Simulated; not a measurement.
# CH5N3 at 11 levels of theory: results, times and hardware

CH5N3 (SMILES N=C(N)N) has 9 atoms, and is taken here as neutral and with spin multiplicity 1. A run at the CCSD(T)/def2-TZVPP level (194 basis functions) finished in 63 s, on 2 threads of an Arm Neoverse V1. Every run below took under five minutes.

Neighbour distances: C–N 1.27 to 1.39 Å, N–H 1.01 to 1.02 Å. Single points, computed with an electronic-structure code. Each run used 2 threads of an Arm Neoverse V1.

| Method | Basis | Energy (hartree) | Correlation energy (hartree) | HOMO–LUMO gap (eV) | Dipole (D) | Wall time | Notes |
| --- | --- | --- | --- | --- | --- | --- | --- |
| LDA | def2-TZVPP (194 functions) | −203.76095 | – | 5.42 | – | 1.2 s |  |
| BLYP-D4 | def2-TZVPP (194 functions) | −205.41013 | – | 5.18 | – | 1.9 s |  |
| B97M-V | def2-TZVPP (194 functions) | −205.43638 | – | 5.89 | – | 7.5 s |  |
| r²SCAN-D4 | def2-TZVPP (194 functions) | −205.35212 | – | 6.36 | 2.89 | 4.3 s | also forces |
| BHLYP-D4 | def2-TZVPP (194 functions) | −205.34593 | – | 9.30 | – | 2.6 s |  |
| HSE06-D4 | def2-TZVPP (194 functions) | −205.22242 | – | 6.74 | – | 2.6 s |  |
| PBE0-D4 | def2-TZVPP (194 functions) | −205.23333 | – | 7.51 | – | 2.5 s |  |
| B2PLYP | def2-TZVPP (194 functions) | −205.30115 | – | – | – | 4.4 s | 4 frozen orbitals |
| MP2 | def2-QZVPP (378 functions) | −205.07088 | −0.84158 | – | – | 17 s | 4 frozen orbitals |
| RPA@PBE | def2-TZVPP (194 functions) | −205.41548 | −1.23827 | – | – | 4.7 s | 4 frozen orbitals |
| CCSD(T) | def2-TZVPP (194 functions) | −205.05975 | −0.84029 | – | – | 63 s | 4 frozen orbitals |

At the same numerical settings on the same kind of machine, B2PLYP/def2-TZVPP took about 3.6 times as long as LDA/def2-TZVPP, RPA@PBE/def2-TZVPP about 3.9 times and CCSD(T)/def2-TZVPP about 53 times. No ratio to LDA/def2-TZVPP is drawn for r²SCAN-D4/def2-TZVPP or MP2/def2-QZVPP, since the runs differ in settings.

The CCSD(T)/def2-TZVPP run was launched with `dft run in.yaml --threads 2 --pin off --events-out ev --progress --plain --max-ram 4352MiB`.

Times are wall-clock times, each measured once on a host shared with other jobs, which makes it rough. The times of the program are those of a development build of December 2026. Unless noted, its times include a search for a lower state from other starts. The results hold for the settings shown, and need not be converged.
